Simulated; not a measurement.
The cost of calculations on ZrMo2

The system is a crystal of composition ZrMo2. A run at the r²SCAN level (3 atoms, 10×10×10 k mesh) took 20 s, on 2 threads of an Arm Neoverse V2. Every run below took under a minute.

Cell: 3 atoms, space group Fmmm, edges of 7.269, 7.052 and 2.896 Å, angles of 82.6°, 74.1° and 23.3°, 17.82 Å³ per atom. Single points with forces, stress, bands on a path and fields on a grid, computed with an electronic-structure code. Settings: a 10×10×10 k mesh; no spin polarisation. Each one ran with 2 threads of an Arm Neoverse V2.

Method  Basis        Gap (eV)  Pressure (GPa)  Largest force (eV/Å)  Wall time  Notes
RPBE    PAW, 420 eV  none      1.3             0.025                 7.7 s
revPBE  PAW, 420 eV  none      0.5             0.013                 7.7 s
r²SCAN  PAW, 500 eV  none      −3.2            0.146                 20 s       also band characters

No ratio to RPBE is drawn for r²SCAN, since the runs differ in settings.

The r²SCAN run was launched with:
    dft run input.yaml --threads 2 --pin off --max-ram 5632MiB --backend cpu --events-out ev --progress --plain --runs-dir out

Times are wall-clock times, each measured once on a shared host, where other jobs can slow it. The program was a development build of December 2026, and later builds may differ in speed. Results belong to these settings; their convergence is not shown here.
